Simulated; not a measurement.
# BGeH2SI: results and run times by method

BGeH2SI (SMILES I[B]1[S][GeH2]1) has 6 atoms, and is taken here as neutral and with spin multiplicity 1. A geometry optimisation at the PBE0-D4/def2-SVPD level (136 basis functions) finished in 3.2 min, on 1 thread of an Arm Neoverse N1. Every run below took under five minutes.

Neighbour distances at the start include: B–I 2.11 Å, Ge–S 2.39 Å, B–Ge 2.02 Å, B–S 1.76 Å. Geometry optimisations, run with an electronic-structure code. Settings: def2-SVPD (136 functions); core potential. Each one ran with 1 thread of an Arm Neoverse N1.

| Method | Energy (hartree) | Dipole (D) | Wall time |
| --- | --- | --- | --- |
| PBE-D4 | −2798.06449 | 1.58 | 39 s |
| HF | −2795.03237 | 2.46 | 1.9 min |
| PBE0-D4 | −2798.17960 | 1.78 | 3.2 min |

No ratio to PBE-D4 is drawn for PBE0-D4, because of possibly different numbers of steps.

The PBE0-D4 run was launched with `dft run input.yaml --threads 1 --pin off --max-ram 2560MiB --backend cpu --events-out ev --progress --plain --runs-dir out`.

Times are wall-clock times, each measured once on a shared host, where other jobs can slow it. The program was a development build of December 2026, and later builds may differ in speed. Unless noted, its times include a search for a lower state from other starts. The results hold for the settings shown, and need not be converged.
